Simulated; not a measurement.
# SnSiNH3Cl at 4 levels of theory: results, times and hardware

SnSiNH3Cl (SMILES N[SiH]=[Sn][Cl]) has 7 atoms, and is taken here as neutral and with spin multiplicity 2. A run at the CCSD(T)/def2-SVP level (91 basis functions) took 23 s, on 2 threads of an AMD EPYC 7R43 (Zen 3).

Neighbour distances include: Sn–Cl 2.47 Å, Sn–Si 2.59 Å, Si–N 1.70 Å, Si–H 1.50 Å. Single points, computed with an electronic-structure code. Settings: unrestricted; core potential. Each run used 2 threads of an AMD EPYC 7R43 (Zen 3).

| Method | Basis | Energy (hartree) | Correlation energy (hartree) | Dipole (D) | Wall time | Notes |
| --- | --- | --- | --- | --- | --- | --- |
| PBE0 | def2-TZVPD (209 functions) | −1020.33203 | – | 3.16 | 14 s | also forces |
| MP2 | def2-TZVPP (207 functions) | −1018.90671 | −0.81456 | – | 16 s | 15 frozen orbitals |
| CCSD(T) | def2-SVP (91 functions) | −1018.28993 | −0.53735 | – | 23 s | 15 frozen orbitals |

No ratio to PBE0/def2-TZVPD is drawn for MP2/def2-TZVPP or CCSD(T)/def2-SVP, since the runs differ in settings.

Another geometry was used too. Neighbour distances include: Sn–Cl 2.40 Å, Sn–Si 2.53 Å, Si–N 1.72 Å, Si–H 1.48 Å. Single point, computed with an electronic-structure code. Settings: def2-SVP (91 functions); unrestricted; no search from other starts; core potential. r²SCAN-D4 took 3.3 s on 2 threads of an AMD EPYC 7R43 (Zen 3). Result: energy −1020.31467 hartree.

The CCSD(T)/def2-SVP run was launched with `dft run input.yaml --threads 2 --pin off --max-ram 4350MiB --events-out events.jsonl --progress --plain --runs-dir runs`.

Times are wall-clock times, each measured once on a shared host, where other jobs can slow it. The program was a development build of December 2026, and later builds may differ in speed. Unless noted, its times include a search for a lower state from other starts. The results hold for the settings shown, and need not be converged.
